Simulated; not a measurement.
# What PBE and CCSDTQ cost for GeAsH2

GeAsH2 has 4 atoms, and is taken here as neutral and with spin multiplicity 2. A run at the CCSDTQ/cc-pVDZ level (64 basis functions) took 82 s, on one NVIDIA H100 GPU and 2 threads of an AMD EPYC 7R13 (Zen 3). Every run below took under five minutes.

Neighbour distances: Ge–As 2.54 Å, As–H 1.53 Å. Single points, computed with an electronic-structure code.

| Method | Basis | Energy (hartree) | Correlation energy (hartree) | Wall time | Hardware | Notes |
| --- | --- | --- | --- | --- | --- | --- |
| PBE | cc-pVTZ (114 functions) | −4313.46205 | – | 5.5 s | 1 × NVIDIA H100 + 2 threads, AMD EPYC 7R13 (Zen 3) | unrestricted |
| r²SCAN | cc-pVTZ (114 functions) | −4314.09181 | – | 4.4 s | 1 × NVIDIA H100 + 2 threads, AMD EPYC 7R13 (Zen 3) | unrestricted |
| HF | cc-pVTZ (114 functions) | −4310.78277 | – | 13 s | 1 thread, AMD EPYC 7R13 (Zen 3) | unrestricted |
| B3LYP | cc-pVTZ (114 functions) | −4314.20867 | – | 8.0 s | 1 × NVIDIA H100 + 2 threads, AMD EPYC 7R13 (Zen 3) | unrestricted |
| PBE0 | cc-pVTZ (114 functions) | −4313.57878 | – | 2.9 s | 1 × NVIDIA H100 + 2 threads, AMD EPYC 7R13 (Zen 3) | unrestricted |
| ωB97M-V | cc-pVTZ (114 functions) | −4313.86674 | – | 6.5 s | 1 × NVIDIA H100 + 2 threads, AMD EPYC 7R13 (Zen 3) | unrestricted |
| B2PLYP | cc-pVTZ (114 functions) | −4313.28653 | – | 6.0 s | 1 × NVIDIA H100 + 2 threads, AMD EPYC 7R13 (Zen 3) | 28 frozen orbitals; unrestricted |
| RPA@PBE | cc-pVTZ (114 functions) | −4311.16306 | −0.42507 | 14 s | 1 × NVIDIA H100 + 2 threads, AMD EPYC 7R13 (Zen 3) | 28 frozen orbitals; unrestricted |
| CCSD(T) | cc-pVTZ (114 functions) | −4311.04080 | −0.25803 | 19 s | 1 × NVIDIA H100 + 2 threads, AMD EPYC 7R13 (Zen 3) | 28 frozen orbitals; unrestricted |
| CCSDT(Q) | cc-pVTZ (114 functions) | −4311.04286 | −0.26009 | 42 s | 1 × NVIDIA H100 + 2 threads, AMD EPYC 7R13 (Zen 3) | 28 frozen orbitals; unrestricted |
| CCSDTQ | cc-pVDZ (64 functions) | −4310.85073 | −0.21619 | 82 s | 1 × NVIDIA H100 + 2 threads, AMD EPYC 7R13 (Zen 3) | 28 frozen orbitals; restricted open-shell |

No ratio to PBE/cc-pVTZ is drawn for the higher levels, because of different settings or searches for a lower state. CCSDT(Q)/cc-pVTZ lies 2.06 millihartree below CCSD(T)/cc-pVTZ.

The CCSDTQ/cc-pVDZ run was launched with `dft run in.yaml --threads 2 --pin off --events-out ev --progress --plain --max-ram 15360MiB --backend cuda --devices 0, --max-vram 18GiB`.

Each time is the wall time of a single run on a host shared with other jobs, which makes it rough. Other jobs may have used the GPU too. The times of the program are those of a development build of December 2026. Unless noted, its times include a search for a lower state from other starts. The results hold for the settings shown, and need not be converged.
